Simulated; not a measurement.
# AlH2S at 12 levels of theory: results, times and hardware

AlH2S has 4 atoms, and is taken here as neutral and with spin multiplicity 2. A run at the CCSD(T)/def2-QZVPP level (200 basis functions) needed 3.9 min, on 4 threads of an Arm Neoverse V2. Every run below took under five minutes.

Neighbour distances: Al–S 2.20 Å, Al–H 1.77 Å. Single points, run with an electronic-structure code. Settings: unrestricted.

| Method | Basis | Energy (hartree) | Correlation energy (hartree) | Dipole (D) | Wall time | Hardware | Notes |
| --- | --- | --- | --- | --- | --- | --- | --- |
| PBE | 6-31G (30 functions) | −641.32877 | – | – | 3.2 s | 1 thread, AMD EPYC 7R13 (Zen 3) |  |
| B97M-V | 6-31G (30 functions) | −641.47955 | – | – | 6.0 s | 1 thread, AMD EPYC 7R13 (Zen 3) |  |
| r²SCAN | 6-31G (30 functions) | −641.57950 | – | 3.39 | 5.5 s | 1 thread, AMD EPYC 7R13 (Zen 3) | also forces |
| HF | 6-31G (30 functions) | −640.41034 | – | – | 1.3 s | 1 thread, AMD EPYC 7R13 (Zen 3) |  |
| B3LYP | 6-31G (30 functions) | −641.67244 | – | – | 2.6 s | 1 thread, AMD EPYC 7R13 (Zen 3) |  |
| PBE0 | 6-31G (30 functions) | −641.37504 | – | 3.61 | 2.1 s | 1 thread, AMD EPYC 7R13 (Zen 3) | also forces |
| ωB97M-V | 6-31G (30 functions) | −641.57987 | – | 4.10 | 6.5 s | 1 thread, AMD EPYC 7R13 (Zen 3) | also forces |
| B2PLYP | 6-31G (30 functions) | −641.32490 | – | – | 2.2 s | 1 thread, AMD EPYC 7R13 (Zen 3) | 10 frozen orbitals |
| RPA@PBE | 6-31G (30 functions) | −640.58507 | −0.20672 | – | 4.0 s | 1 thread, AMD EPYC 7R13 (Zen 3) | 10 frozen orbitals |
| CCSD(T) | def2-QZVPP (200 functions) | −640.84197 | −0.31683 | – | 3.9 min | 4 threads, Arm Neoverse V2 | 10 frozen orbitals |
| CCSDT(Q) | 6-31G (30 functions) | −640.53287 | −0.12252 | – | 12 s | 1 thread, AMD EPYC 7R13 (Zen 3) | 10 frozen orbitals |
| CCSDTQ | 6-31G (30 functions) | −640.53265 | −0.12229 | – | 31 s | 1 × NVIDIA H100 + 2 threads, AMD EPYC 7R13 (Zen 3) | 10 frozen orbitals |

No ratio to PBE/6-31G is drawn for the higher levels, because of different hardware or settings or searches for a lower state. ⟨S²⟩ of the unrestricted determinant reaches 1.31, against 0.75 for a pure spin state. The T1 diagnostic reaches 0.088, so coupled cluster is less dependable here than usual. A busy host probably lengthened the run of B3LYP/6-31G.

The CCSD(T)/def2-QZVPP run was launched with `dft run in.yaml --threads 4 --pin off --events-out ev --progress --plain --max-ram 9574MiB`.

Each time is the wall time of a single run on a shared host, where other jobs can slow it. Other jobs may have used the GPU too. The program was a development build of December 2026, and later builds may differ in speed. Unless noted, its times include a search for a lower state from other starts. Results belong to these settings; their convergence is not shown here.
